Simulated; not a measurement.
# How long does HSE06 take for Ga32As32H?

The system is a supercell of composition Ga32As32H. A run at the HSE06 level (65 atoms, 1×1×1 shifted k mesh) needed 2.6 min, on one NVIDIA GB300 GPU and 8 threads of an Arm Neoverse V2.

Cell: 65 atoms, edges of 11.320 Å, angles of 90°, 22.32 Å³ per atom. Single points with forces, populations and analysis of states, run with an electronic-structure code. Settings: a 1×1×1 shifted k mesh; spin-polarised; symmetry off. Each run used one NVIDIA GB300 GPU and 8 threads of an Arm Neoverse V2.

| Method | Basis | Gap (eV) | Largest force (eV/Å) | Net moment (μB) | Wall time |
| --- | --- | --- | --- | --- | --- |
| r²SCAN | PAW, 500 eV | 0.12 | 0.215 | 1.00 | 17 s |
| HSE06 | PAW, 420 eV | – | 0.114 | – | 2.6 min |

No ratio is drawn from the two times, since the runs differ in settings. At one k point in this cell, the results of HSE06 may be off.

Times are wall-clock times, each measured once on a host shared with other jobs, which makes it rough. Other jobs may have used the GPU too. The times of the program are those of a development build of December 2026. With spin, its times can include a search for a lower state. Gaps lie between the cell's highest filled and lowest empty level on the k mesh. The results hold for the settings shown, and need not be converged.
